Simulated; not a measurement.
# InBGeSiH4 at 2 levels of theory: results, times and hardware

InBGeSiH4 has 8 atoms, and is taken here as neutral and with spin multiplicity 1. A run at the r²SCAN-D4/def2-SVP level (110 basis functions) needed 1.3 s, on 2 threads of an Intel Xeon 6975P-C (Granite Rapids). Every run below took under ten seconds.

Neighbour distances: In–Ge 2.85 Å, Ge–Si 2.33 Å, B–Si 2.12 Å, B–H 1.19 to 1.23 Å. No bond of normal length joins InBGeSiH3 and H, which come within 1.95 Å. Single points, computed with an electronic-structure code. Each one ran with 2 threads of an Intel Xeon 6975P-C (Granite Rapids).

| Method | Basis | Energy (hartree) | HOMO–LUMO gap (eV) | Wall time | Notes |
| --- | --- | --- | --- | --- | --- |
| r²SCAN-D4 | def2-SVP (110 functions) | −2583.45888 | 1.69 | 1.3 s | no search from other starts; core potential |
| HF | STO-3G (63 functions) | −8046.72341 | – | 0.66 s |  |

No ratio is drawn from the two times, since the runs differ in settings.

The r²SCAN-D4/def2-SVP run was launched with `dft run input.yaml --threads 2 --pin off --max-ram 4350MiB --events-out events.jsonl --progress --plain --runs-dir runs`.

Times are wall-clock times, each measured once on a host shared with other jobs, which makes it rough. The program was a development build of December 2026, and later builds may differ in speed. Unless noted, its times include a search for a lower state from other starts. Results belong to these settings; their convergence is not shown here.
